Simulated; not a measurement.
# MoF2: results and run times by method

MoF2 has 3 atoms, and is taken here with a charge of +1 and with spin multiplicity 6, which need not be its ground state. A run at the RPA@PBE/def2-SVP level (59 basis functions) took 16 s, on 1 thread of an AMD EPYC 7R13 (Zen 3). Every run below took under five minutes.

Neighbour distances: Mo–F 1.89 Å. Single points, run with an electronic-structure code. Settings: def2-SVP (59 functions); unrestricted; core potential. Hardware for each run: 1 thread of an AMD EPYC 7R13 (Zen 3).

| Method | Energy (hartree) | Correlation energy (hartree) | Wall time | Notes |
| --- | --- | --- | --- | --- |
| PBE | −267.09409 | – | 16 s |  |
| r²SCAN | −267.20932 | – | 56 s |  |
| HF | −265.89094 | – | 3.6 s |  |
| B3LYP | −267.26451 | – | 8.0 s |  |
| PBE0 | −267.04552 | – | 9.5 s |  |
| ωB97M-V | −267.08755 | – | 62 s |  |
| PBE-QIDH | −266.77937 | – | 23 s | 6 frozen orbitals |
| RPA@PBE | −266.54421 | −0.77695 | 16 s | 6 frozen orbitals |

No ratio to PBE is drawn for the higher levels, because of searches for a lower state.

The RPA@PBE run was launched with `dft run in.yaml --threads 1 --pin off --events-out ev --progress --plain --max-ram 2560MiB --backend cpu`.

Times are wall-clock times, each measured once on a host shared with other jobs, which makes it rough. The program was a development build of December 2026, and later builds may differ in speed. Unless noted, its times include a search for a lower state from other starts. The results hold for the settings shown, and need not be converged.
